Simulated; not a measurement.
# What HF and CCSD(T) cost for Ga2HO

Ga2HO has 4 atoms, and is taken here with a charge of +1 and with spin multiplicity 3, which need not be its ground state. A run at the CCSD(T)/cc-pVDZ level (73 basis functions) needed 69 s, on 1 thread of an Arm Neoverse V1. Every run below took under five minutes.

Neighbour distances: Ga–Ga 2.35 Å, Ga–O 1.84 Å, Ga–H 1.57 Å. Single points, computed with an electronic-structure code. Settings: cc-pVDZ (73 functions). Each run used 1 thread of an Arm Neoverse V1.

| Method | Energy (hartree) | Correlation energy (hartree) | Wall time | Notes |
| --- | --- | --- | --- | --- |
| HF | −3921.57231 | – | 19 s | unrestricted |
| CCSD(T) | −3921.83158 | −0.26860 | 69 s | 29 frozen orbitals; restricted open-shell |

No cost ratio is given, since the runs differ in settings.

The CCSD(T) run was launched with `dft run in.yaml --threads 1 --pin off --events-out ev --progress --plain --max-ram 2393MiB`.

Times are wall-clock times, each measured once on a host shared with other jobs, which makes it rough. The program was a development build of December 2026, and later builds may differ in speed. Unless noted, its times include a search for a lower state from other starts. Results belong to these settings; their convergence is not shown here.
